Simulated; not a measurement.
What PBE and RPA@PBE cost for C7H20BN

C7H20BN has 29 atoms, and is taken here as neutral and with spin multiplicity 1. A run at the RPA@PBE/def2-SVP level (226 basis functions) needed 17 s, on 4 threads of an Arm Neoverse N1, building on an earlier run. Every run below took under a minute.

Neighbour distances include: C–N 1.51 Å, B–N 1.72 Å, C–C 1.53 Å, B–C 1.62 to 1.63 Å. Single points, computed with an electronic-structure code. Settings: no search from other starts. Each one ran with 4 threads of an Arm Neoverse N1.

Method     Basis                      Energy (hartree)  Correlation energy (hartree)  HOMO–LUMO gap (eV)  Wall time  Notes
PBE-D4     def2-SVP (226 functions)   −357.66979        –                             5.65                7.0 s      started from an earlier run
r²SCAN-D4  def2-TZVP (399 functions)  −358.33562        –                             6.15                22 s       started from an earlier run
HF         STO-3G (65 functions)      −351.67167        –                             21.39               0.75 s
PBE0-D4    def2-SVP (226 functions)   −357.74989        –                             7.87                11 s       started from an earlier run
B2PLYP     def2-TZVP (399 functions)  −358.18766        –                             –                   39 s       9 frozen orbitals; started from an earlier run
MP2        def2-SVP (226 functions)   −356.93861        −1.31549                      –                   8.0 s      9 frozen orbitals; started from an earlier run
RPA@PBE    def2-SVP (226 functions)   −357.76693        −2.20764                      –                   17 s       9 frozen orbitals; started from an earlier run

No ratio to PBE-D4/def2-SVP is drawn for the higher levels, because of different settings or a start from an earlier run.

The RPA@PBE/def2-SVP run was launched with:
    dft run in.yaml --threads 4 --pin off --events-out ev --progress --plain --max-ram 6963MiB

Times are wall-clock times, each measured once on a shared host, where other jobs can slow it. The times of the program are those of a development build of December 2026. Results belong to these settings; their convergence is not shown here.
